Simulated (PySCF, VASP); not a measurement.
# SO2F2: results and run times by method

The system is SO2F2 in a periodic box. A run at the G₀W₀@PBE0 level (5 atoms, 1×1×1 k mesh) took 18 s in PySCF, on 2 threads of an Intel Xeon at 2.7 GHz, building on an earlier run.

Cell: 5 atoms, edges of 12.000 Å, angles of 90°. Single points, computed with PySCF 2.14.0. Settings: Gaussian basis def2-svp (all-electron); a 1×1×1 k mesh; no spin polarisation; integrals read from an earlier run. Each run used 2 threads of an Intel Xeon at 2.7 GHz.
- RPA@PBE (9 frozen bands; time includes a second solve with a finite-size correction): 23 s; correlation energy −6.839 eV/atom
- G₀W₀@PBE0 (9 frozen bands): 18 s; gap 17.01 eV

No cost ratio is given, because of a start from an earlier run. The 17.01 eV of G₀W₀@PBE0 is a quasiparticle gap; its starting point has 11.11 eV.

Cell: 5 atoms, edges of 12.000 Å, angles of 90°. Its atoms' positions may differ from those above. Single point with forces, computed with VASP 6.6.1. Settings: plane waves to 720 eV with PAW (F, O, S); a 1×1×1 k mesh; no spin polarisation. PBE result: gap 7.24 eV, largest force 1.519 eV/Å.

The forces show that the atoms are well away from equilibrium.

The G₀W₀@PBE0 run was launched with `OMP_NUM_THREADS=2 python -u run.py > log`.

Times are wall-clock times, each measured once on a host shared with other jobs, which makes it rough. Gaps lie between the cell's highest filled and lowest empty level on the k mesh. Results belong to these settings; their convergence is not shown here.
